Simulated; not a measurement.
# C2H5AlLi at 2 levels of theory: results, times and hardware

C2H5AlLi has 9 atoms, and is taken here as neutral and with spin multiplicity 2. A run at the r²SCAN-D4/def2-SVP level (80 basis functions) needed 2.8 s, on 2 threads of an Intel Xeon at 2.7 GHz. Every run below took under ten seconds.

Neighbour distances include: Al–C 2.04 Å, Li–Al 2.52 Å, C–C 1.33 Å, Li–C 2.47 to 2.53 Å. Single points, run with an electronic-structure code. Settings: unrestricted. Each run used 2 threads of an Intel Xeon at 2.7 GHz.
- r²SCAN-D4 (def2-SVP, 80 functions; no search from other starts): 2.8 s; energy −328.87762 hartree
- HF (STO-3G, 29 functions): 0.33 s; energy −323.99980 hartree

No ratio is drawn from the two times, since the runs differ in settings.

The r²SCAN-D4/def2-SVP run was launched with `dft run input.yaml --threads 2 --pin off --max-ram 4350MiB --events-out events.jsonl --progress --plain --runs-dir runs`.

Times are wall-clock times, each measured once on a host shared with other jobs, which makes it rough. The times of the program are those of a development build of December 2026. Unless noted, its times include a search for a lower state from other starts. Results belong to these settings; their convergence is not shown here.
